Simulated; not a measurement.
TiSi64: results and run times by method

The system is a supercell of composition TiSi64 with a charge of −1 per cell. A run at the HSE06 level (65 atoms, 1×1×1 shifted k mesh) finished in 31 s, on one NVIDIA GB200 GPU and 8 threads of an Arm Neoverse V2. Every run below took under a minute.

Cell: 65 atoms, edges of 10.866 Å, angles of 90°, 19.74 Å³ per atom. Single point with forces, populations and analysis of states, computed with an electronic-structure code. Settings: plane waves to 420 eV with PAW; a 1×1×1 shifted k mesh; spin-polarised; symmetry off. HSE06 took 31 s on one NVIDIA GB200 GPU and 8 threads of an Arm Neoverse V2. Result: largest force 0.143 eV/Å.

At one k point in this cell, the results of HSE06 may be off.

Starting cell: 65 atoms, edges of 10.866 Å, angles of 90°, 19.74 Å³ per atom. Its atoms' positions may differ from those above. Relaxation of the atoms, run with an electronic-structure code. Further output: populations. Settings: plane waves to 420 eV with PAW; a 1×1×1 shifted k mesh; spin-polarised; symmetry off. PBEsol took 5.2 s on one NVIDIA GB200 GPU and 8 threads of an Arm Neoverse V2. Result: gap 0.12 eV, net moment 1.00 μB.

The HSE06 run was launched with:
    dft run in.yaml --threads 8 --pin off --max-ram 118750MiB --runs-dir r --events-out ev --progress --plain --backend cuda --devices 0, --max-vram 170GiB

Each time is the wall time of a single run on a shared host, where other jobs can slow it. Other jobs may have used the GPU too. The times of the program are those of a development build of December 2026. With spin, its times can include a search for a lower state. Gaps lie between the cell's highest filled and lowest empty level on the k mesh. The results hold for the settings shown, and need not be converged.
